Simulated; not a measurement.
# CH2AlSiSn at 2 levels of theory: results, times and hardware

CH2AlSiSn (SMILES [C]1=[Al-2][Sn-]=[Si]=1.[H+].[H+]) has 6 atoms, and is taken here with a charge of −1 and with spin multiplicity 1. A run at the r²SCAN-D4/def2-SVPD level (116 basis functions) took 2.8 s, on 2 threads of an Arm Neoverse V2. Every run below took under ten seconds.

Neighbour distances: Sn–Si 2.67 Å, Al–Sn 2.83 Å, Si–C 1.77 Å, Al–C 1.91 Å. No bond of normal length joins CAlSiSn, H and H, which come within 2.27 Å. Single points, run with an electronic-structure code. Each run used 2 threads of an Arm Neoverse V2.
- r²SCAN-D4 (def2-SVPD, 116 functions; no search from other starts; core potential): 2.8 s; energy −785.22574 hartree, HOMO–LUMO gap 1.26 eV
- HF (STO-3G, 52 functions): 0.66 s; energy −6525.97161 hartree

No ratio is drawn from the two times, since the runs differ in settings.

The r²SCAN-D4/def2-SVPD run was launched with `dft run input.yaml --threads 2 --pin off --max-ram 4350MiB --events-out events.jsonl --progress --plain --runs-dir runs`.

Times are wall-clock times, each measured once on a host shared with other jobs, which makes it rough. The program was a development build of December 2026, and later builds may differ in speed. Unless noted, its times include a search for a lower state from other starts. The results hold for the settings shown, and need not be converged.
